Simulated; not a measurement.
# What PBE and r²SCAN cost for Ni6BSi2

The system is a crystal of composition Ni6BSi2. A run at the r²SCAN level (9 atoms, 6×6×10 k mesh) finished in 14 s, on 4 threads of an Intel Xeon Platinum 8488C (Sapphire Rapids). Every run below took under five minutes.

Cell: 9 atoms, space group P-62m, edges of 6.105, 6.105 and 2.895 Å, angles of 90°, 90° and 120°, 10.38 Å³ per atom. Single points with forces, run with an electronic-structure code.
- PBE (plane waves to 500 eV with PAW; 6×6×12 mesh; spin-polarised; started from an earlier run; also DOS, populations and fields on a grid): 2.2 min on 2 threads of an Arm Neoverse V2; no gap, largest force 0.308 eV/Å
- r²SCAN (plane waves to 500 eV with PAW (an earlier set); 6×6×10 mesh; no spin polarisation; also stress): 14 s on 4 threads of an Intel Xeon Platinum 8488C (Sapphire Rapids); no gap, pressure −7.8 GPa, largest force 0.353 eV/Å

No ratio is drawn from the two times, since the runs differ in hardware and settings.

The r²SCAN run was launched with `dft run input.yaml --threads 4 --pin off --max-ram 10240MiB --backend cpu --events-out ev --progress --plain --runs-dir out`.

Times are wall-clock times, each measured once on a host shared with other jobs, which makes it rough. The times of the program are those of a development build of December 2026. With spin, its times can include a search for a lower state. Results belong to these settings; their convergence is not shown here.
